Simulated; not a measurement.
# Zr4H14O15: results and run times by method

Zr4H14O15 has 33 atoms, and is taken here as neutral and with spin multiplicity 1. A run at the RPA@PBE/def2-SVP level (404 basis functions) took 14 s, on one NVIDIA H100 GPU and 2 threads of an AMD EPYC 7R13 (Zen 3), building on an earlier run.

Neighbour distances: Zr–Zr 3.41 to 4.15 Å, Zr–O 1.93 to 2.74 Å, O–H 0.97 to 0.99 Å. Single points, run with an electronic-structure code. Settings: no search from other starts. Hardware for each run: one NVIDIA H100 GPU and 2 threads of an AMD EPYC 7R13 (Zen 3).

| Method | Basis | Energy (hartree) | Correlation energy (hartree) | HOMO–LUMO gap (eV) | Dipole (D) | Wall time | Notes |
| --- | --- | --- | --- | --- | --- | --- | --- |
| LDA | def2-TZVP (709 functions) | −1318.23878 | – | 5.31 | – | 8.5 s | density fitting; core potential; started from an earlier run |
| PBE-D4 | def2-TZVP (709 functions) | −1325.60320 | – | 5.32 | – | 8.5 s | density fitting; core potential; started from an earlier run |
| B97M-V | def2-TZVP (709 functions) | −1326.40161 | – | 5.90 | – | 18 s | density fitting; core potential; started from an earlier run |
| r²SCAN-D4 | def2-TZVP (709 functions) | −1326.28289 | – | 5.89 | 1.46 | 12 s | density fitting; core potential; started from an earlier run; also forces |
| HF | STO-3G (197 functions) | −15130.18752 | – | 15.77 | – | 8.0 s |  |
| B3LYP-D4 | def2-TZVP (709 functions) | −1326.82544 | – | 7.24 | – | 11 s | density fitting; core potential; started from an earlier run |
| PBE0-D4 | def2-TZVP (709 functions) | −1325.45405 | – | 7.77 | 1.51 | 12 s | density fitting; core potential; started from an earlier run; also forces |
| MP2 | def2-SVP (404 functions) | −1321.36313 | −3.88621 | – | – | 7.5 s | 15 frozen orbitals; core potential; started from an earlier run |
| RPA@PBE | def2-SVP (404 functions) | −1322.90580 | −5.73812 | – | – | 14 s | 15 frozen orbitals; core potential; started from an earlier run |

No ratio to PBE-D4/def2-TZVP is drawn for the higher levels, because of different settings or a start from an earlier run.

The RPA@PBE/def2-SVP run was launched with `dft run in.yaml --threads 2 --pin off --events-out ev --progress --plain --max-ram 32768MiB --backend cuda --devices 0, --max-vram 18GiB`.

Times are wall-clock times, each measured once on a host shared with other jobs, which makes it rough. Other jobs may have used the GPU too. The times of the program are those of a development build of December 2026. The results hold for the settings shown, and need not be converged.
